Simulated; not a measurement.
# How long does r²SCAN take for C2H4OZn?

C2H4OZn has 8 atoms, and is taken here as neutral and with spin multiplicity 1. A run at the r²SCAN-D4/def2-SVP level (93 basis functions) finished in 1.3 s, on 2 threads of an Arm Neoverse V2.

Neighbour distances: Zn–O 2.10 Å, C–O 1.24 Å, C–C 1.50 Å, C–H 1.09 to 1.10 Å. Single points, computed with an electronic-structure code. Hardware for each run: 2 threads of an Arm Neoverse V2.
- r²SCAN-D4 (def2-SVP, 93 functions; no search from other starts): 1.3 s; energy −1932.72642 hartree
- HF (STO-3G, 37 functions): 0.95 s; energy −1908.13442 hartree

No ratio is drawn from the two times, since the runs differ in settings.

The r²SCAN-D4/def2-SVP run was launched with `dft run input.yaml --threads 2 --pin off --max-ram 4350MiB --events-out events.jsonl --progress --plain --runs-dir runs`.

Each time is the wall time of a single run on a host shared with other jobs, which makes it rough. The program was a development build of December 2026, and later builds may differ in speed. Unless noted, its times include a search for a lower state from other starts. Results belong to these settings; their convergence is not shown here.
